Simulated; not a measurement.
# Sn3F6 at 3 levels of theory: results, times and hardware

Sn3F6 has 9 atoms, and is taken here with a charge of +1 and with spin multiplicity 2. A run at the PBE-QIDH/def2-SVP level (162 basis functions) needed 20 s, on 4 threads of an Arm Neoverse V1, building on an earlier run.

Neighbour distances: Sn–F 2.20 Å. Single points, run with an electronic-structure code. Settings: def2-SVP (162 functions); unrestricted; no search from other starts; core potential. Each run used 4 threads of an Arm Neoverse V1.

| Method | Energy (hartree) | Wall time | Notes |
| --- | --- | --- | --- |
| PBE-D4 | −1240.96902 | 5.5 s | started from an earlier run |
| PBE0-D4 | −1240.94681 | 13 s |  |
| PBE-QIDH | −1239.87913 | 20 s | 18 frozen orbitals; started from an earlier run |

No ratio to PBE-D4 is drawn for PBE0-D4 or PBE-QIDH, because of different settings or a start from an earlier run.

The PBE-QIDH run was launched with `dft run in.yaml --threads 4 --pin off --events-out ev --progress --plain --max-ram 4787MiB`.

Times are wall-clock times, each measured once on a shared host, where other jobs can slow it. The times of the program are those of a development build of December 2026. The results hold for the settings shown, and need not be converged.
